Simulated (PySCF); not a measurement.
# The cost of calculations on C6H4N2

C6H4N2 (SMILES C#Cc1cncnc1) has 12 atoms, and is taken here as neutral and with spin multiplicity 1. A TDDFT calculation at the PBE0/def2-SVPD level (192 basis functions) needed 34 s in PySCF, on 1 thread of an Intel Xeon Platinum 8259CL (Cascade Lake). Every run below took under a minute.

Neighbour distances: C–N 1.32 Å, C–C 1.20 to 1.41 Å, C–H 1.05 to 1.08 Å. TDDFT calculation with polarisability, computed with PySCF 2.14.0 (with in-house routines). Settings: def2-SVPD (192 functions); density fitting. PBE0 (6 singlets and 2 triplets) took 34 s on 1 thread of an Intel Xeon Platinum 8259CL (Cascade Lake). Result: lowest singlet excitation 4.17 eV, HOMO–LUMO gap 5.78 eV.

Neighbour distances: C–N 1.32 Å, C–C 1.20 to 1.41 Å, C–H 1.05 to 1.08 Å. NMR calculation, computed with PySCF 2.14.0 (with in-house routines). Settings: pcSseg-1 (156 functions); density fitting; continuum solvent, tetrahydrofuran. KT3 took 20 s on 1 thread of an Arm Neoverse N1. Result: mean C shielding 62.5 ppm, mean H shielding 24.06 ppm, HOMO–LUMO gap 3.73 eV.

Each time is the wall time of a single run on a shared host, where other jobs can slow it. The results hold for the settings shown, and need not be converged.
